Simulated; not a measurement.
# C5H7NO2 at 3 levels of theory: results, times and hardware

C5H7NO2 (SMILES C=CC(=O)C=C(N)O) has 15 atoms, and is taken here as neutral and with spin multiplicity 1. A run at the CCSD(T)/def2-SVP level (147 basis functions) needed 2.1 min, on 2 threads of an Intel Xeon at 2.5 GHz (Skylake/Cascade Lake).

Neighbour distances include: C–O 1.25 to 1.34 Å, C–N 1.33 Å, C–C 1.34 to 1.50 Å, O–H 0.97 Å. Single points, computed with an electronic-structure code. Each one ran with 2 threads of an Intel Xeon at 2.5 GHz (Skylake/Cascade Lake).
- MP2 (def2-TZVPP, 346 functions; 8 frozen orbitals): 48 s; energy −399.19912 hartree, correlation energy −1.46802 hartree
- CCSD(T) (def2-SVP, 147 functions; 8 frozen orbitals): 2.1 min; energy −398.54785 hartree, correlation energy −1.27709 hartree

No cost ratio is given, since the runs differ in settings.

Another geometry was used too. Neighbour distances include: C–O 1.24 to 1.35 Å, C–N 1.33 Å, C–C 1.32 to 1.48 Å, O–H 0.96 Å. Single point, run with an electronic-structure code. Settings: def2-SVP (147 functions); no search from other starts. r²SCAN-D4 took 6.9 s on 2 threads of an Intel Xeon at 2.5 GHz (Skylake/Cascade Lake). Result: energy −399.41375 hartree, HOMO–LUMO gap 3.56 eV.

The CCSD(T)/def2-SVP run was launched with `dft run input.yaml --threads 2 --pin off --max-ram 5220MiB --events-out events.jsonl --progress --plain --runs-dir runs`.

Each time is the wall time of a single run on a shared host, where other jobs can slow it. The times of the program are those of a development build of December 2026. Unless noted, its times include a search for a lower state from other starts. The results hold for the settings shown, and need not be converged.
